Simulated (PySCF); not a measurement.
# Timings for C4H4B: PBE, PBE0 and more

C4H4B (SMILES B1C=[C]C=C1) has 9 atoms, and is taken here as neutral and with spin multiplicity 2. A run at the PBE0-D3(BJ)/jun-cc-pV(T+d)Z level (251 basis functions) finished in 46 s in PySCF, on 1 thread of an Arm Neoverse N1. Every run below took under five minutes.

Neighbour distances: C–C 1.33 to 1.49 Å, B–C 1.57 to 1.59 Å, C–H 1.09 Å, B–H 1.21 Å. Single points, computed with PySCF 2.14.0 (with in-house routines). Settings: unrestricted; density fitting. Hardware for each run: 1 thread of an Arm Neoverse N1.

| Method | Basis | Energy (hartree) | Dipole (D) | Wall time |
| --- | --- | --- | --- | --- |
| BP86-D3(BJ) | def2-TZVP (179 functions) | −179.59419 | 0.71 | 28 s |
| PBE-D3(BJ) | def2-TZVP (179 functions) | −179.34952 | 0.70 | 28 s |
| TPSS-D3(BJ) | def2-TZVP (179 functions) | −179.64213 | 0.71 | 59 s |
| HF | def2-TZVP (179 functions) | −178.41880 | 0.81 | 11 s |
| HSE06 | def2-TZVP (179 functions) | −179.38024 | 0.73 | 43 s |
| PBE0-D3(BJ) | def2-TZVP (179 functions) | −179.36994 | 0.73 | 26 s |
| PBE0-D3(BJ) | jun-cc-pV(T+d)Z (251 functions) | −179.36714 | 0.72 | 46 s |
| ωB97X-D3(BJ) | def2-TZVP (179 functions) | −179.68229 | 0.75 | 30 s |

With matching settings and hardware, PBE0-D3(BJ)/def2-TZVP took about as long as PBE-D3(BJ)/def2-TZVP. No ratio to PBE-D3(BJ)/def2-TZVP is drawn for TPSS-D3(BJ)/def2-TZVP or PBE0-D3(BJ)/jun-cc-pV(T+d)Z, since the runs differ in settings. ⟨S²⟩ of the unrestricted determinant reaches 0.98, against 0.75 for a pure spin state.

Each time is the wall time of a single run on a shared host, where other jobs can slow it. The results hold for the settings shown, and need not be converged.
